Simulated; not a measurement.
# Timings for Pt3PdSe8: PBE, r²SCAN and more

The system is a crystal of composition Pt3PdSe8. A run at the r²SCAN level (12 atoms, 12×12×2 k mesh) took 3.5 min, on 4 threads of an Intel Xeon Platinum 8259CL (Cascade Lake). Every run below took under five minutes.

Cell: 12 atoms, space group P-3m1, edges of 3.752, 3.752 and 25.001 Å, angles of 90°, 90° and 120°, 25.39 Å³ per atom. Single points with forces and stress, computed with an electronic-structure code. Settings: no spin polarisation. Hardware for each run: 4 threads of an Intel Xeon Platinum 8259CL (Cascade Lake).

| Method | Basis | k mesh | Gap (eV) | Pressure (GPa) | Largest force (eV/Å) | Wall time | Notes |
| --- | --- | --- | --- | --- | --- | --- | --- |
| LDA | PAW, 420 eV | 12×12×2 | 0.34 | −5.7 | 0.600 | 2.0 min | also bands on a path, DOS, populations and fields on a grid |
| PBE | PAW, 420 eV | 6×6×1 | 0.76 | 0.0 | 0.009 | 6.2 s |  |
| r²SCAN | PAW, 500 eV | 12×12×2 | 0.56 | −2.1 | 0.129 | 3.5 min | also bands on a path, DOS, populations and fields on a grid |

No ratio to PBE is drawn for r²SCAN, since the runs differ in settings.

The r²SCAN run was launched with `dft run input.yaml --threads 4 --pin off --max-ram 8192MiB --backend cpu --events-out ev --progress --plain --runs-dir out`.

Each time is the wall time of a single run on a host shared with other jobs, which makes it rough. The program was a development build of December 2026, and later builds may differ in speed. Gaps are read on the k mesh, which can miss the band edges. Results belong to these settings; their convergence is not shown here.
